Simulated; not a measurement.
# How long does CCSD(T) take for CH6N2O?

CH6N2O (SMILES N.NC=O) has 10 atoms, and is taken here as neutral and with spin multiplicity 1. A run at the CCSD(T)/def2-TZVPPD level (253 basis functions) took 36 s, on 4 threads of an Intel Xeon 6975P-C (Granite Rapids). Every run below took under a minute.

Neighbour distances: C–O 1.21 Å, C–N 1.34 Å, N–H 1.01 to 1.02 Å, C–H 1.11 Å. No bond of normal length joins NH3 and CH3NO, which come within 2.03 Å. Single points, computed with an electronic-structure code. Each run used 4 threads of an Intel Xeon 6975P-C (Granite Rapids).

| Method | Basis | Energy (hartree) | Correlation energy (hartree) | HOMO–LUMO gap (eV) | Wall time | Notes |
| --- | --- | --- | --- | --- | --- | --- |
| PBE-D4 | def2-TZVPPD (253 functions) | −226.30785 | – | – | 1.1 s |  |
| revPBE-D4 | def2-TZVPPD (253 functions) | −226.51629 | – | – | 0.85 s |  |
| B97M-V | def2-TZVPPD (253 functions) | −226.52099 | – | – | 2.7 s |  |
| r²SCAN-D4 | def2-TZVPPD (253 functions) | −226.44167 | – | – | 1.8 s |  |
| HF | STO-3G (26 functions) | −222.14953 | – | – | 0.10 s |  |
| HSE06-D4 | def2-TZVPPD (253 functions) | −226.29972 | – | – | 1.2 s |  |
| PBE0-D4 | def2-TZVPPD (253 functions) | −226.31141 | – | 6.74 | 1.2 s |  |
| ωB97M-V | def2-TZVPPD (253 functions) | −226.47415 | – | – | 2.9 s |  |
| B2PLYP | def2-TZVPPD (253 functions) | −226.39579 | – | – | 2.4 s | 4 frozen orbitals |
| MP2 | def2-QZVPPD (453 functions) | −226.15161 | −0.90266 | – | 11 s | 4 frozen orbitals |
| CCSD(T) | def2-TZVPPD (253 functions) | −226.14135 | −0.90205 | – | 36 s | 4 frozen orbitals |

With matching settings and hardware, ωB97M-V/def2-TZVPPD took about 2.6 times as long as PBE-D4/def2-TZVPPD, B2PLYP/def2-TZVPPD about 2.1 times and CCSD(T)/def2-TZVPPD about 33 times. No ratio to PBE-D4/def2-TZVPPD is drawn for MP2/def2-QZVPPD, since the runs differ in settings.

The CCSD(T)/def2-TZVPPD run was launched with `dft run in.yaml --threads 4 --pin off --events-out ev --progress --plain --max-ram 9574MiB`.

Times are wall-clock times, each measured once on a host shared with other jobs, which makes it rough. The times of the program are those of a development build of December 2026. Unless noted, its times include a search for a lower state from other starts. Results belong to these settings; their convergence is not shown here.
